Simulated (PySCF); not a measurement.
# Timings for C4H5BrO: OPBE and PBE0

C4H5BrO (SMILES C=COC=CBr) has 11 atoms, and is taken here as neutral and with spin multiplicity 1. A TDDFT calculation at the PBE0/def2-SVPD level (184 basis functions) finished in 22 s in PySCF, on 1 thread of an Arm Neoverse V2. Every run below took under a minute.

Neighbour distances: C–Br 1.89 Å, C–O 1.34 to 1.36 Å, C–C 1.32 to 1.33 Å, C–H 1.07 to 1.09 Å. TDDFT calculations with polarisability, run with PySCF 2.14.0 (with in-house routines). Settings: def2-SVPD (184 functions); density fitting. Each run used 1 thread of an Arm Neoverse V2.
- OPBE (1 singlet): 20 s; lowest singlet excitation 4.70 eV, HOMO–LUMO gap 4.41 eV
- PBE0 (6 singlets and 2 triplets; also fields on a grid): 22 s; lowest singlet excitation 5.20 eV, HOMO–LUMO gap 6.42 eV

No cost ratio is given, since the runs differ in settings.

Each time is the wall time of a single run on a shared host, where other jobs can slow it. The results hold for the settings shown, and need not be converged.
